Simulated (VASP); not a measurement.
# AcC2 at 2 levels of theory: results, times and hardware

The system is a crystal of composition AcC2. A run at the HSE06 level (3 atoms, 6×6×6 k mesh) finished in 64 min in VASP, with 1 MPI rank on an Intel Xeon.

Cell: 3 atoms, space group P6/mmm, edges of 3.774, 3.774 and 4.075 Å, angles of 90°, 90° and 120°, 16.75 Å³ per atom. Single points with forces, stress and fields on a grid, computed with VASP 6.6.1. Settings: no spin polarisation. Each run used 1 MPI rank on an Intel Xeon.

| Method | Basis | k mesh | Gap (eV) | Pressure (GPa) | Wall time |
| --- | --- | --- | --- | --- | --- |
| PBE | PAW (Ac, C), 600 eV | 10×10×8 | none | −9.3 | 49 s |
| HSE06 | PAW (Ac, C), 520 eV | 6×6×6 | none | −12.4 | 64 min |

No cost ratio is given, since the runs differ in settings. The time of HSE06 includes a first step with PBE, which took 15 s.

Each step of the HSE06 run was launched with `mpirun -np 1 vasp_std > vasp.out`.

Each time is the wall time of a single run on a shared host, where other jobs can slow it. Results belong to these settings; their convergence is not shown here.
